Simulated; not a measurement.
# Timings for CH4NSn: r²SCAN, CCSD(T) and more

CH4NSn (SMILES C=[NH+][SnH]) has 7 atoms, and is taken here with a charge of +1 and with spin multiplicity 1. A run at the CCSD(T)/def2-TZVP level (136 basis functions) needed 63 s, on 1 thread of an Intel Xeon at 2.5 GHz (Skylake/Cascade Lake). Every run below took under five minutes.

Neighbour distances include: Sn–N 2.37 Å, C–N 1.27 Å, Sn–H 1.84 Å, N–H 1.03 Å. Single points, run with an electronic-structure code. Hardware for each run: 1 thread of an Intel Xeon at 2.5 GHz (Skylake/Cascade Lake).
- r²SCAN-D4 (def2-SVP, 74 functions; no search from other starts; core potential): 2.9 s; energy −309.23428 hartree
- HF (STO-3G, 41 functions): 1.2 s; energy −6056.56412 hartree

No cost ratio is given, since the runs differ in settings.

Another geometry was used too. Neighbour distances include: Sn–N 2.31 Å, C–N 1.27 Å, Sn–H 1.77 Å, N–H 1.03 Å. Single point, run with an electronic-structure code. Settings: def2-TZVP (136 functions); core potential. CCSD(T) (6 frozen orbitals) took 63 s on 1 thread of an Intel Xeon at 2.5 GHz (Skylake/Cascade Lake). Result: energy −308.48431 hartree, correlation energy −0.68683 hartree.

The CCSD(T)/def2-TZVP run was launched with `dft run input.yaml --threads 1 --pin off --max-ram 2610MiB --events-out events.jsonl --progress --plain --runs-dir runs`.

Each time is the wall time of a single run on a shared host, where other jobs can slow it. The program was a development build of December 2026, and later builds may differ in speed. Unless noted, its times include a search for a lower state from other starts. The results hold for the settings shown, and need not be converged.
